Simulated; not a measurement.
# How long does r²SCAN take for FeCu3?

The system is a crystal of composition FeCu3. A relaxation of cell and atoms at the r²SCAN level (4 atoms, 12×12×12 k mesh) needed 2.1 min, on 1 thread of a virtual AMD Turin (Zen 5). Every run below took under five minutes.

Starting cell: 4 atoms, space group Pm-3m, edges of 3.618 Å, angles of 90°, 11.84 Å³ per atom. Relaxations of cell and atoms, run with an electronic-structure code. Further output: populations. Settings: a 12×12×12 k mesh; spin-polarised.

| Method | Basis | Relaxed volume (Å³/atom) | Gap (eV) | Net moment (μB) | Wall time | Hardware |
| --- | --- | --- | --- | --- | --- | --- |
| PBE | PAW, 420 eV | 12.13 | none | 2.69 | 3.3 min | 1 thread, Intel Xeon Platinum 8259CL (Cascade Lake) |
| r²SCAN | PAW, 500 eV | 11.82 | none | 2.95 | 2.1 min | 1 thread, virtual AMD Turin (Zen 5) |

No ratio is drawn from the two times, since the runs differ in hardware and settings.

The r²SCAN run was launched with `dft run input.yaml --threads 1 --pin off --max-ram 3072MiB --backend cpu --events-out ev --progress --plain --runs-dir out`.

Each time is the wall time of a single run on a shared host, where other jobs can slow it. The program was a development build of December 2026, and later builds may differ in speed. With spin, its times can include a search for a lower state. Some runs may not have reached the lowest state. The results hold for the settings shown, and need not be converged.
